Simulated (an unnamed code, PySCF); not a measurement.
# C3H10GeOSi: results and run times by method

C3H10GeOSi (SMILES [SiH3][O][GeH]1[CH2]C[CH2]1) has 16 atoms, and is taken here as neutral and with spin multiplicity 1. A run at the CCSD(T)/def2-SVP level (156 basis functions) took 35 s in the unnamed code, on 4 threads of an Arm Neoverse V2.

Neighbour distances include: Ge–O 1.81 Å, Ge–C 1.99 Å, Si–O 1.67 Å, C–C 1.56 Å. Single points, run with the unnamed code. Each one ran with 4 threads of an Arm Neoverse V2.
- MP2 (def2-TZVPP, 354 functions; 18 frozen orbitals): 8.4 s; energy −2559.85217 hartree, correlation energy −1.13701 hartree
- CCSD(T) (def2-SVP, 156 functions; 18 frozen orbitals): 35 s; energy −2559.14733 hartree, correlation energy −1.02802 hartree

No cost ratio is given, since the runs differ in settings.

Another geometry was used too. Neighbour distances include: Ge–O 1.76 Å, Ge–C 2.01 Å, Si–O 1.62 Å, C–C 1.54 Å. TDDFT calculation with polarisability and fields on a grid, run with PySCF 2.14.0 (with in-house routines). Settings: def2-SVPD (225 functions); density fitting; PBE0 (6 singlets and 2 triplets). Result: lowest singlet excitation 6.45 eV, HOMO–LUMO gap 7.68 eV.

Another geometry was used too. Neighbour distances include: Ge–O 1.75 Å, Ge–C 2.01 Å, Si–O 1.62 Å, C–C 1.54 Å. Single point, run with the unnamed code. Settings: def2-SVP (156 functions); no search from other starts. r²SCAN-D4 took 2.0 s on 4 threads of an Arm Neoverse V2. Result: energy −2561.43892 hartree.

The CCSD(T)/def2-SVP run was launched with `dft run input.yaml --threads 4 --pin off --max-ram 7830MiB --events-out events.jsonl --progress --plain --runs-dir runs`.

Each time is the wall time of a single run on a shared host, where other jobs can slow it. The unnamed code was a development build of December 2026, and later builds may differ in speed. Unless noted, its times include a search for a lower state from other starts. The results hold for the settings shown, and need not be converged.
